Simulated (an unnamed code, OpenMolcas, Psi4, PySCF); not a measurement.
Timings for HOI: PBE, CCSD(T) and more

HOI (SMILES OI) has 3 atoms, and is taken here as neutral and with spin multiplicity 3, which need not be its ground state. A run at the CCSD(T)/def2-TZVPP level (95 basis functions) needed 49 s in the unnamed code, on 1 thread of an Arm Neoverse V2.

Neighbour distances: O–I 1.97 Å, O–H 0.96 Å. Single points, computed with the unnamed code. Settings: unrestricted.

Method    Basis                      Energy (hartree)  Correlation energy (hartree)  Wall time  Hardware                         Notes
PBE       def2-TZVPP (95 functions)  −373.36962        –                             9.6 s      1 thread, Arm Neoverse V2        core potential
revPBE    def2-TZVPP (95 functions)  −373.47828        –                             9.3 s      1 thread, Arm Neoverse V2        core potential
r²SCAN    def2-TZVPP (95 functions)  −373.53411        –                             24 s       1 thread, Arm Neoverse V2        core potential
HF        def2-TZVPP (95 functions)  −372.01784        –                             8.4 s      1 thread, Arm Neoverse V2        core potential
B3LYP     def2-TZVPP (95 functions)  −373.54924        –                             9.6 s      1 thread, Arm Neoverse V2        core potential
HSE06     def2-TZVPP (95 functions)  −373.37962        –                             9.3 s      1 thread, Arm Neoverse V2        core potential
PBE0      def2-TZVPP (95 functions)  −373.38427        –                             9.3 s      1 thread, Arm Neoverse V2        core potential
PBE-QIDH  def2-TZVPP (95 functions)  −373.21281        –                             17 s       1 thread, Arm Neoverse V2        5 frozen orbitals; core potential
MP2       def2-TZVPP (95 functions)  −372.74849        −0.73065                      9.6 s      1 thread, Arm Neoverse V2        5 frozen orbitals; core potential
RPA@PBE   def2-TZVPP (95 functions)  −372.98161        −0.99502                      21 s       1 thread, Arm Neoverse V2        5 frozen orbitals; core potential
CCSD(T)   def2-TZVPP (95 functions)  −372.74650        −0.72866                      49 s       1 thread, Arm Neoverse V2        5 frozen orbitals; core potential
CCSDT     STO-3G (33 functions)      −6924.99290       −0.04768                      0.68 s     1 thread, AMD EPYC 9R45 (Zen 5)  19 frozen orbitals
CCSDT(Q)  STO-3G (33 functions)      −6924.99301       −0.04778                      0.86 s     1 thread, AMD EPYC 9R45 (Zen 5)  19 frozen orbitals
CCSDTQ    STO-3G (33 functions)      −6924.99310       −0.04787                      91 s       1 thread, AMD EPYC 9R45 (Zen 5)  19 frozen orbitals
full CI   STO-3G (33 functions)      −6924.99310       –                             0.60 s     1 thread, AMD EPYC 9R45 (Zen 5)  19 frozen orbitals

No ratio to PBE/def2-TZVPP is drawn for the higher levels, because of different hardware or settings or searches for a lower state. MP2/def2-TZVPP gives 100 % of the correlation energy of CCSD(T)/def2-TZVPP.

The geometry is the same as above. Single points, computed with Psi4 1.11. Settings: def2-TZVPP (95 functions); unrestricted; core potential. Each run used 1 thread of an Intel Xeon at 2.5 GHz (Skylake/Cascade Lake).

Method      Energy (hartree)  Correlation energy (hartree)  Dipole (D)  Notes
BLYP        −373.39629        –                             1.26        also forces
r²SCAN      −373.53388        –                             1.32        also forces
HF          −372.01784        –                             1.61
PBE0        −373.38427        –                             1.32        also forces
DSD-PBEP86  −373.02769        –                             –           5 frozen orbitals; density fitting for correlation
MP2         −372.74849        −0.73065                      –           5 frozen orbitals
MP3         −372.71284        −0.69500                      –           5 frozen orbitals
CCSD        −372.72676        −0.70892                      –           5 frozen orbitals

MP2 gives 103 % of the correlation energy of CCSD.

The geometry is the same as above. Single points, run with PySCF 2.14.0. Settings: def2-TZVPP (95 functions); unrestricted; core potential.

Method   Energy (hartree)  Correlation energy (hartree)  Dipole (D)  Hardware                   Notes
PBE      −373.36962        –                             1.27        1 thread, Arm Neoverse N1
r²SCAN   −373.53412        –                             1.32        1 thread, Arm Neoverse N1
ωB97M-V  −373.40493        –                             1.36        1 thread, Arm Neoverse V1
B2PLYP   −373.23391        –                             –           1 thread, Arm Neoverse V1  5 frozen orbitals
CCSD(T)  −372.74650        −0.72866                      –           1 thread, Arm Neoverse N1  5 frozen orbitals

The geometry is the same as above. Single points, run with OpenMolcas 26.06. Settings: core potential.

Method   Basis                      Energy (hartree)  Dipole (D)  Hardware                   Notes
PBE      def2-TZVPP (95 functions)  −373.36961        1.27        1 thread, Arm Neoverse V2  unrestricted
r²SCAN   def2-TZVPP (95 functions)  −373.53411        1.32        1 thread, Arm Neoverse V2  unrestricted
HF       def2-TZVPP (95 functions)  −372.01784        1.61        1 thread, Arm Neoverse V2  unrestricted
B3LYP    def2-TZVPP (95 functions)  −373.54924        1.31        1 thread, Arm Neoverse V2  unrestricted
CCSD(T)  def2-TZVP (87 functions)   −372.74104        –           1 thread, Arm Neoverse V1  5 frozen orbitals; restricted open-shell

The CCSD(T)/def2-TZVPP (unnamed code) run was launched with:
    dft run run.yaml --threads 1 --pin off --max-ram 3480MiB --events-out events.jsonl --progress --plain --runs-dir runs

Times are wall-clock times, each measured once on a shared host, where other jobs can slow it. The times of the unnamed code are those of a development build of December 2026. Unless noted, its times include a search for a lower state from other starts. Results belong to these settings; their convergence is not shown here.
